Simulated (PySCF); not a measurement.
# HSO3F at 9 levels of theory: results, times and hardware

HSO3F has 6 atoms, and is taken here as neutral and with spin multiplicity 1. A run at the MP2/def2-QZVPPD level (376 basis functions) finished in 16 s in PySCF, on 2 threads of an Arm Neoverse N1.

Neighbour distances: S–F 1.56 Å, S–O 1.41 to 1.56 Å, O–H 0.97 Å. Single points, computed with PySCF 2.14.0. Settings: density fitting. Hardware for each run: 2 threads of an Arm Neoverse N1.

| Method | Basis | Energy (hartree) | Correlation energy (hartree) | HOMO–LUMO gap (eV) | Dipole (D) | Wall time | Notes |
| --- | --- | --- | --- | --- | --- | --- | --- |
| PBE-D4 | def2-TZVPPD (228 functions) | −723.99366 | – | 6.93 | 2.83 | 25 s |  |
| SVWN5 | def2-TZVPPD (228 functions) | −720.92398 | – | 7.07 | 2.88 | 19 s |  |
| r²SCAN-D4 | def2-TZVPPD (228 functions) | −724.30724 | – | 7.96 | 2.90 | 50 s |  |
| B3LYP-D4 | def2-TZVPPD (228 functions) | −724.48329 | – | 8.81 | 2.92 | 21 s |  |
| PBE0-D4 | def2-TZVPPD (228 functions) | −724.00860 | – | 9.46 | 2.93 | 21 s |  |
| ωB97M-V | def2-TZVPPD (228 functions) | −724.37216 | – | 12.79 | 2.95 | 1.9 min |  |
| PBE-QIDH | def2-TZVPPD (228 functions) | −723.88012 | – | – | – | 21 s | 9 frozen orbitals |
| MP2 | def2-QZVPPD (376 functions) | −723.55626 | −1.24636 | – | – | 16 s | 9 frozen orbitals |
| CCSD(T) | def2-SVPD (127 functions) | −722.64479 | −0.95906 | – | – | 3.8 min | 9 frozen orbitals |

At the same numerical settings on the same kind of machine, r²SCAN-D4/def2-TZVPPD took about 2.0 times as long as PBE-D4/def2-TZVPPD, ωB97M-V/def2-TZVPPD about 4.5 times and PBE-QIDH/def2-TZVPPD about 0.84 times. A ratio under one can come from fewer iterations or a quieter host. No ratio to PBE-D4/def2-TZVPPD is drawn for MP2/def2-QZVPPD or CCSD(T)/def2-SVPD, since the runs differ in settings.

The MP2/def2-QZVPPD run was launched with `python input.py`.

Each time is the wall time of a single run on a shared host, where other jobs can slow it. The results hold for the settings shown, and need not be converged.
